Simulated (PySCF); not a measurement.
# C6H8F3P at 2 levels of theory: results, times and hardware

C6H8F3P (SMILES CC1=CCP(C(F)(F)F)C1) has 18 atoms, and is taken here as neutral and with spin multiplicity 1. An NMR calculation at the PBE0/pcSseg-1 level (217 basis functions) took 47 s in PySCF, on 1 thread of an Arm Neoverse V2. Every run below took under a minute.

Neighbour distances: C–P 1.87 to 1.89 Å, C–F 1.34 Å, C–C 1.34 to 1.51 Å, C–H 1.09 to 1.10 Å. NMR calculations, computed with PySCF 2.14.0 (with in-house routines). Settings: pcSseg-1 (217 functions); density fitting. Each one ran with 1 thread of an Arm Neoverse V2.

| Method | Mean C shielding (ppm) | Mean H shielding (ppm) | HOMO–LUMO gap (eV) | Wall time | Notes |
| --- | --- | --- | --- | --- | --- |
| PBE | 93.3 | 28.42 | 5.20 | 51 s |  |
| PBE0 | 99.2 | 28.47 | 7.35 | 47 s | continuum solvent, cyclohexane |

No cost ratio is given, since the runs differ in settings.

Times are wall-clock times, each measured once on a shared host, where other jobs can slow it. Results belong to these settings; their convergence is not shown here.
